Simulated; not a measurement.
# What r²SCAN and CCSD(T) cost for CH4AlClGa

CH4AlClGa (SMILES [CH3][Ga][AlH][Cl]) has 8 atoms, and is taken here as neutral and with spin multiplicity 2. A run at the CCSD(T)/def2-SVP level (102 basis functions) finished in 8.4 s, on 2 threads of an AMD EPYC 9R45 (Zen 5). Every run below took under ten seconds.

Neighbour distances include: Ga–Al 2.45 Å, Ga–C 1.97 Å, Al–Cl 2.13 Å, Al–H 1.59 Å. Single points, computed with an electronic-structure code. Settings: unrestricted. Each run used 2 threads of an AMD EPYC 9R45 (Zen 5).

| Method | Basis | Energy (hartree) | Correlation energy (hartree) | Dipole (D) | Wall time | Notes |
| --- | --- | --- | --- | --- | --- | --- |
| PBE0 | def2-TZVPD (216 functions) | −2667.50487 | – | 3.45 | 5.7 s | also forces |
| MP2 | def2-TZVPP (219 functions) | −2665.59573 | −0.64474 | – | 4.5 s | 20 frozen orbitals |
| CCSD(T) | def2-SVP (102 functions) | −2664.99609 | −0.58174 | – | 8.4 s | 20 frozen orbitals |

No ratio to PBE0/def2-TZVPD is drawn for MP2/def2-TZVPP or CCSD(T)/def2-SVP, since the runs differ in settings.

Another geometry was used too. Neighbour distances include: Ga–Al 2.72 Å, Ga–C 2.14 Å, Al–Cl 2.10 Å, Al–H 1.58 Å. Single point, computed with an electronic-structure code. Settings: def2-SVP (102 functions); unrestricted; no search from other starts. r²SCAN-D4 took 1.4 s on 2 threads of an AMD EPYC 9R45 (Zen 5). Result: energy −2667.41613 hartree.

The CCSD(T)/def2-SVP run was launched with `dft run input.yaml --threads 2 --pin off --max-ram 4350MiB --events-out events.jsonl --progress --plain --runs-dir runs`.

Each time is the wall time of a single run on a host shared with other jobs, which makes it rough. The times of the program are those of a development build of December 2026. Unless noted, its times include a search for a lower state from other starts. The results hold for the settings shown, and need not be converged.
